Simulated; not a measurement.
# How long does PBE0 take for HfH2OF4?

HfH2OF4 has 8 atoms, and is taken here as neutral and with spin multiplicity 1. A geometry optimisation at the PBE0/def2-SVP level (112 basis functions) took 62 s, on 2 threads of an Intel Xeon Platinum 8259CL (Cascade Lake). Every run below took under five minutes.

Neighbour distances at the start: Hf–F 1.90 to 1.91 Å, Hf–O 2.02 Å, F–H 0.93 Å, O–H 0.96 Å. No bond of normal length joins HfHOF3 and HF, which come within 2.20 Å. Geometry optimisation, computed with an electronic-structure code. Settings: def2-SVP (112 functions); core potential. PBE0 took 62 s on 2 threads of an Intel Xeon Platinum 8259CL (Cascade Lake). Result: energy −523.31437 hartree, dipole 3.60 D.

Neighbour distances at the start: Hf–F 1.91 to 1.92 Å, Hf–O 2.03 Å, F–H 0.94 Å, O–H 0.97 Å. No bond of normal length joins HfHOF3 and HF, which come within 2.21 Å. Geometry optimisation, run with an electronic-structure code. Settings: def2-SVP (112 functions); core potential. PBE-D4 took 54 s on 2 threads of an Arm Neoverse V2. Result: energy −523.39164 hartree, dipole 4.96 D.

The PBE0 run was launched with `dft run input.yaml --threads 2 --pin off --max-ram 3072MiB --backend cpu --events-out ev --progress --plain --runs-dir out`.

Each time is the wall time of a single run on a shared host, where other jobs can slow it. The times of the program are those of a development build of December 2026. Unless noted, its times include a search for a lower state from other starts. Results belong to these settings; their convergence is not shown here.
